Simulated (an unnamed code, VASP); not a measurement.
Ga16As16 at 3 levels of theory: results, times and hardware

The system is a slab of composition Ga16As16. A run at the HSE06 level (32 atoms, 4×3×1 k mesh) finished in 89 s in the unnamed code, on one NVIDIA GB300 GPU and 8 threads of an Arm Neoverse V2.

Cell: 32 atoms, edges of 4.002, 5.660 and 43.017 Å, angles of 90°. Single points with forces, populations and analysis of states, run with the unnamed code. Settings: a 4×3×1 k mesh; no spin polarisation. Each run used one NVIDIA GB300 GPU and 8 threads of an Arm Neoverse V2.

Method  Basis        Gap (eV)  Largest force (eV/Å)  Wall time
r²SCAN  PAW, 500 eV  1.14      0.100                 8.7 s
HSE06   PAW, 420 eV  1.47      0.103                 89 s

No ratio is drawn from the two times, since the runs differ in settings.

The cell is the same as above. Single point with forces and stress, run with VASP 6.6.1. Settings: plane waves to 400 eV with PAW (As, Ga_d); a 6×4×1 k mesh; no spin polarisation. PBEsol result: gap 0.68 eV, largest force 0.022 eV/Å.

Times are wall-clock times, each measured once on a shared host, where other jobs can slow it. Other jobs may have used the GPU too. The times of the unnamed code are those of a development build of December 2026. Gaps lie between the cell's highest filled and lowest empty level on the k mesh. Results belong to these settings; their convergence is not shown here.
